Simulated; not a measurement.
# The cost of calculations on BaSe2

BaSe2 has 3 atoms, and is taken here as neutral and with spin multiplicity 5, which need not be its ground state. A run at the CCSD(T)/def2-TZVPP level (136 basis functions) took 1.9 min, on 4 threads of an Arm Neoverse V2, building on an earlier run. Every run below took under five minutes.

Neighbour distances: Ba–Se 3.18 Å, Se–Se 2.60 Å. Single points, computed with an electronic-structure code. Settings: unrestricted; no search from other starts; core potential; started from an earlier run. Each run used 4 threads of an Arm Neoverse V2.

| Method | Basis | Energy (hartree) | Correlation energy (hartree) | Wall time | Notes |
| --- | --- | --- | --- | --- | --- |
| PBE-D4 | def2-TZVP (136 functions) | −4827.88233 | – | 2.9 s |  |
| revPBE-D4 | def2-TZVP (136 functions) | −4828.23409 | – | 3.1 s |  |
| r²SCAN-D4 | def2-TZVP (136 functions) | −4828.56396 | – | 10 s |  |
| BHLYP-D4 | def2-TZVP (136 functions) | −4828.47110 | – | 16 s |  |
| HSE06-D4 | def2-TZVP (136 functions) | −4828.00920 | – | 8.0 s |  |
| PBE0-D4 | def2-TZVP (136 functions) | −4828.00312 | – | 9.0 s |  |
| PBE-QIDH | def2-TZVP (136 functions) | −4827.27895 | – | 13 s | 18 frozen orbitals |
| MP2 | def2-TZVP (136 functions) | −4825.45394 | −0.63573 | 5.5 s | 18 frozen orbitals |
| RPA@PBE | def2-TZVP (136 functions) | −4825.79266 | −1.04810 | 4.3 s | 18 frozen orbitals |
| CCSD(T) | def2-TZVPP (136 functions) | −4825.51364 | −0.69543 | 1.9 min | 18 frozen orbitals |

No ratio to PBE-D4/def2-TZVP is drawn for the higher levels, because of different settings or a start from an earlier run. The T1 diagnostic reaches 0.063, so coupled cluster is less dependable here than usual.

The CCSD(T)/def2-TZVPP run was launched with `dft run in.yaml --threads 4 --pin off --events-out ev --progress --plain --max-ram 3916MiB`.

Times are wall-clock times, each measured once on a host shared with other jobs, which makes it rough. The times of the program are those of a development build of December 2026. The results hold for the settings shown, and need not be converged.
